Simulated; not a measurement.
# The cost of calculations on C2H7NSSi2

C2H7NSSi2 (SMILES C#CN([SiH3])[SiH2]S) has 13 atoms, and is taken here as neutral and with spin multiplicity 1. A run at the CCSD(T)/def2-SVP level (131 basis functions) finished in 9.6 s, on 2 threads of an Intel Xeon 6975P-C (Granite Rapids). Every run below took under a minute.

Neighbour distances include: Si–S 2.14 Å, Si–N 1.77 to 1.78 Å, C–N 1.35 Å, C–C 1.22 Å. Single points, computed with an electronic-structure code. Hardware for each run: 2 threads of an Intel Xeon 6975P-C (Granite Rapids).
- MP2 (def2-TZVPP, 317 functions; 18 frozen orbitals): 11 s; energy −1110.68060 hartree, correlation energy −0.93308 hartree
- CCSD(T) (def2-SVP, 131 functions; 18 frozen orbitals): 9.6 s; energy −1110.08558 hartree, correlation energy −0.83753 hartree

No cost ratio is given, since the runs differ in settings.

Another geometry was used too. Neighbour distances include: Si–S 2.14 Å, Si–N 1.75 Å, C–N 1.34 Å, C–C 1.20 Å. Single point, run with an electronic-structure code. Settings: def2-SVP (131 functions); no search from other starts. r²SCAN-D4 took 2.0 s on 2 threads of an Intel Xeon 6975P-C (Granite Rapids). Result: energy −1111.76390 hartree, HOMO–LUMO gap 5.20 eV.

The CCSD(T)/def2-SVP run was launched with `dft run input.yaml --threads 2 --pin off --max-ram 5220MiB --events-out events.jsonl --progress --plain --runs-dir runs`.

Each time is the wall time of a single run on a host shared with other jobs, which makes it rough. The times of the program are those of a development build of December 2026. Unless noted, its times include a search for a lower state from other starts. Results belong to these settings; their convergence is not shown here.
